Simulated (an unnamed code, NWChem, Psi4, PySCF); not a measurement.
MgHS at 19 levels of theory: results, times and hardware

MgHS (SMILES [Mg][SH]) has 3 atoms, and is taken here as neutral and with spin multiplicity 2. A run at the CCSD(T)/6-31+G* level (46 basis functions) finished in NWChem, on 1 thread of an Intel Xeon Platinum 8559C (Emerald Rapids).

Neighbour distances: Mg–S 2.33 Å, S–H 1.35 Å. Single points, computed with the unnamed code. Settings: STO-3G (19 functions); unrestricted. Each run used 1 thread of an Arm Neoverse V1.

Method    Energy (hartree)  Correlation energy (hartree)  Wall time  Notes
PBE       −591.55125        –                             1.6 s
SVWN5     −589.49325        –                             0.91 s
r²SCAN    −591.82759        –                             3.9 s
HF        −590.82002        –                             0.12 s
B3LYP     −591.88331        –                             1.9 s
HSE06     −591.62981        –                             2.4 s
PBE0      −591.64216        –                             2.1 s
B2PLYP    −591.59736        –                             2.5 s      6 frozen orbitals
MP2       −590.86342        −0.04340                      0.12 s     6 frozen orbitals
RPA@PBE   −590.92139        −0.11621                      1.7 s      6 frozen orbitals
CCSD(T)   −590.87717        −0.05715                      0.38 s     6 frozen orbitals
CCSDT     −590.87731        −0.05730                      2.1 s      6 frozen orbitals
CCSDT(Q)  −590.87734        −0.05732                      4.5 s      6 frozen orbitals
CCSDTQ    −590.87734        −0.05732                      73 s       6 frozen orbitals
full CI   −590.87734        –                             3.0 s      6 frozen orbitals

No ratio to PBE is drawn for the higher levels, because of different settings or searches for a lower state. CCSDTQ lies 0.17 millihartree below CCSD(T).

The geometry is the same as above. Single points, computed with PySCF 2.14.0. Settings: STO-3G (19 functions); unrestricted. Each one ran with 1 thread of an Arm Neoverse V1.

Method   Energy (hartree)  Correlation energy (hartree)  Dipole (D)  Notes
PBE      −591.55125        –                             4.28
r²SCAN   −591.82756        –                             4.62
PBE0     −591.64216        –                             4.62
B2PLYP   −591.59736        –                             –           6 frozen orbitals
MP2      −590.86342        −0.04340                      –           6 frozen orbitals
CISD     −590.87448        −0.05446                      –           6 frozen orbitals
CCSD(T)  −590.87717        −0.05715                      –           6 frozen orbitals
CCSDT    −590.87731        −0.05730                      –           6 frozen orbitals

CCSDT lies 0.14 millihartree below CCSD(T).

The geometry is the same as above. Single points, run with Psi4 1.11. Settings: unrestricted.

Method   Basis                        Energy (hartree)  Correlation energy (hartree)  Dipole (D)  Hardware                                               Notes
revPBE   def2-TZVPPD (103 functions)  −598.78321        –                             2.63        1 thread, Intel Xeon Platinum 8488C (Sapphire Rapids)  also forces
r²SCAN   def2-TZVPPD (103 functions)  −598.84465        –                             2.84        1 thread, Intel Xeon Platinum 8488C (Sapphire Rapids)  also forces
PBE0     def2-TZVPPD (103 functions)  −598.65339        –                             2.83        1 thread, Intel Xeon Platinum 8488C (Sapphire Rapids)  also forces
MP2      6-311+G** (66 functions)     −598.15933        −0.39896                      –           1 thread, Intel Xeon 6975P-C (Granite Rapids)          no frozen orbitals; density fitting for correlation
CCSD(T)  pcseg-1 (33 functions)       −597.85421        −0.16434                      –           1 thread, Intel Xeon Platinum 8581C (Emerald Rapids)   6 frozen orbitals

With matching settings and hardware, PBE0/def2-TZVPPD took about as long as revPBE/def2-TZVPPD. No ratio to revPBE/def2-TZVPPD is drawn for r²SCAN/def2-TZVPPD, MP2/6-311+G** or CCSD(T)/pcseg-1, since the runs differ in hardware or settings.

The geometry is the same as above. Single points, run with NWChem 7.3.0. Settings: unrestricted. Each run used 1 thread of an Intel Xeon Platinum 8559C (Emerald Rapids).

Method   Basis                     Energy (hartree)  Correlation energy (hartree)  Dipole (D)  Notes
BLYP     def2-TZVP (75 functions)  −598.90002        –                             2.60        also forces
TPSS     def2-TZVP (75 functions)  −598.93868        –                             2.52        also forces
HF       def2-SVP (41 functions)   −597.55516        –                             2.88        also forces
PBE0     def2-SVP (41 functions)   −598.44249        –                             –           also forces
MP2      6-311+G** (66 functions)  −598.02314        −0.26277                      –           6 frozen orbitals; also forces
CCSD(T)  6-31+G* (46 functions)    −597.88212        −0.16374                      –           6 frozen orbitals

The CCSD(T)/6-31+G* run was launched with:
    nwchem m1.nw > m1.out

Each time is the wall time of a single run on a host shared with other jobs, which makes it rough. The times of the unnamed code are those of a development build of December 2026. Unless noted, its times include a search for a lower state from other starts. The results hold for the settings shown, and need not be converged.
